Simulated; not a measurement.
# Li12F12 at 2 levels of theory: results, times and hardware

Li12F12 has 24 atoms, and is taken here as neutral and with spin multiplicity 3, which need not be its ground state. A run at the PBE0-D4/def2-SVP level (276 basis functions) finished in 66 s, on 4 threads of an Intel Xeon Platinum 8488C (Sapphire Rapids).

Neighbour distances: Li–F 1.73 to 1.84 Å, Li–Li 2.40 to 3.19 Å. Single points, computed with an electronic-structure code. Settings: def2-SVP (276 functions); unrestricted; no search from other starts. Each run used 4 threads of an Intel Xeon Platinum 8488C (Sapphire Rapids).

| Method | Energy (hartree) | Wall time | Notes |
| --- | --- | --- | --- |
| PBE-D4 | −1287.46836 | 49 s | started from an earlier run |
| PBE0-D4 | −1287.46159 | 66 s |  |

No cost ratio is given, since the runs differ in settings.

The PBE0-D4 run was launched with `dft run in.yaml --threads 4 --pin off --events-out ev --progress --plain --max-ram 6963MiB`.

Each time is the wall time of a single run on a host shared with other jobs, which makes it rough. The program was a development build of December 2026, and later builds may differ in speed. The results hold for the settings shown, and need not be converged.
